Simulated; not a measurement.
# How long does r²SCAN take for CH8InOSi?

CH8InOSi has 12 atoms, and is taken here with a charge of +1 and with spin multiplicity 1. A run at the r²SCAN-D4/def2-SVP level (112 basis functions) took 2.3 s, on 2 threads of an Arm Neoverse V1. Every run below took under ten seconds.

Neighbour distances include: In–O 2.55 Å, Si–O 1.70 Å, Si–H 1.46 to 1.47 Å, O–H 0.96 Å. No bond of normal length joins CH4 and InSiH4O, which come within 3.02 Å. Single points, run with an electronic-structure code. Each one ran with 2 threads of an Arm Neoverse V1.
- r²SCAN-D4 (def2-SVP, 112 functions; no search from other starts; core potential): 2.3 s; energy −597.38597 hartree
- HF (STO-3G, 54 functions): 0.52 s; energy −6084.26974 hartree

No ratio is drawn from the two times, since the runs differ in settings.

The r²SCAN-D4/def2-SVP run was launched with `dft run input.yaml --threads 2 --pin off --max-ram 4350MiB --events-out events.jsonl --progress --plain --runs-dir runs`.

Times are wall-clock times, each measured once on a shared host, where other jobs can slow it. The program was a development build of December 2026, and later builds may differ in speed. Unless noted, its times include a search for a lower state from other starts. The results hold for the settings shown, and need not be converged.
